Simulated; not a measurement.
# How long does r²SCAN50 take for C2H5GaOSe?

C2H5GaOSe has 10 atoms, and is taken here as neutral and with spin multiplicity 3, which need not be its ground state. A run at the r²SCAN50-D3(BJ)/aug-cc-pVDZ level (186 basis functions) finished in 38 s, on 4 threads of an Arm Neoverse V2. Every run below took under a minute.

Neighbour distances include: Ga–Se 2.50 Å, C–Se 1.89 Å, Ga–C 2.28 to 2.43 Å, C–O 1.33 Å. Single points, computed with an electronic-structure code. Each run used 4 threads of an Arm Neoverse V2.
- SVWN5 (6-31G*, 116 functions; restricted open-shell; also forces): 7.5 s; energy −4472.45194 hartree, dipole 1.11 D
- r²SCAN50-D3(BJ) (aug-cc-pVDZ, 186 functions; unrestricted): 38 s; energy −4480.46438 hartree

No ratio is drawn from the two times, since the runs differ in settings.

The r²SCAN50-D3(BJ)/aug-cc-pVDZ run was launched with `dft run in.yaml --threads 4 --pin off --events-out ev --progress --plain --max-ram 10444MiB`.

Times are wall-clock times, each measured once on a shared host, where other jobs can slow it. The times of the program are those of a development build of December 2026. Unless noted, its times include a search for a lower state from other starts. Results belong to these settings; their convergence is not shown here.
